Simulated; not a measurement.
# The cost of calculations on AlGeNH5OF

AlGeNH5OF (SMILES [NH2][Al]([F])[O][GeH3]) has 10 atoms, and is taken here as neutral and with spin multiplicity 3, which need not be its ground state. A run at the PBE0/def2-TZVPD level (259 basis functions) took 35 s, on 2 threads of an Arm Neoverse V1. Every run below took under a minute.

Neighbour distances include: Ge–O 1.79 Å, Al–F 1.68 Å, Al–O 1.70 Å, Al–N 1.77 Å. Single point, run with an electronic-structure code. Settings: def2-TZVPD (259 functions); unrestricted. PBE0 took 35 s on 2 threads of an Arm Neoverse V1. Result: energy −2551.75414 hartree.

Another geometry was used too. Neighbour distances include: Ge–O 1.73 Å, Al–F 1.65 Å, Al–O 1.67 Å, Al–N 1.77 Å. Single point, run with an electronic-structure code. Settings: def2-SVP (117 functions); unrestricted; no search from other starts. r²SCAN-D4 took 5.4 s on 2 threads of an Arm Neoverse V1. Result: energy −2551.58080 hartree.

The PBE0/def2-TZVPD run was launched with `dft run input.yaml --threads 2 --pin off --max-ram 4350MiB --events-out events.jsonl --progress --plain --runs-dir runs`.

Times are wall-clock times, each measured once on a host shared with other jobs, which makes it rough. The program was a development build of December 2026, and later builds may differ in speed. Unless noted, its times include a search for a lower state from other starts. The results hold for the settings shown, and need not be converged.
